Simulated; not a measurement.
# C4H2ClNO2: results and run times by method

C4H2ClNO2 (SMILES O=Cc1ncc(Cl)o1) has 10 atoms, and is taken here as neutral and with spin multiplicity 1. A run at the CCSD(T)/def2-SVP level (126 basis functions) finished in 35 s, on 2 threads of an Arm Neoverse V2. Every run below took under a minute.

Neighbour distances include: C–Cl 1.69 Å, C–O 1.20 to 1.35 Å, C–N 1.30 to 1.36 Å, C–C 1.37 to 1.47 Å. Single points, run with an electronic-structure code. Each run used 2 threads of an Arm Neoverse V2.
- MP2 (def2-TZVPP, 287 functions; 12 frozen orbitals): 13 s; energy −817.87464 hartree, correlation energy −1.45737 hartree
- CCSD(T) (def2-SVP, 126 functions; 12 frozen orbitals): 35 s; energy −817.07618 hartree, correlation energy −1.23685 hartree

No cost ratio is given, since the runs differ in settings.

Another geometry was used too. Neighbour distances include: C–Cl 1.69 Å, C–O 1.20 to 1.36 Å, C–N 1.30 to 1.35 Å, C–C 1.38 to 1.46 Å. Single point, computed with an electronic-structure code. Settings: def2-SVP (126 functions); no search from other starts. r²SCAN-D4 took 3.0 s on 2 threads of an Arm Neoverse V2. Result: energy −818.35999 hartree.

The CCSD(T)/def2-SVP run was launched with `dft run input.yaml --threads 2 --pin off --max-ram 4350MiB --events-out events.jsonl --progress --plain --runs-dir runs`.

Times are wall-clock times, each measured once on a host shared with other jobs, which makes it rough. The times of the program are those of a development build of December 2026. Unless noted, its times include a search for a lower state from other starts. The results hold for the settings shown, and need not be converged.
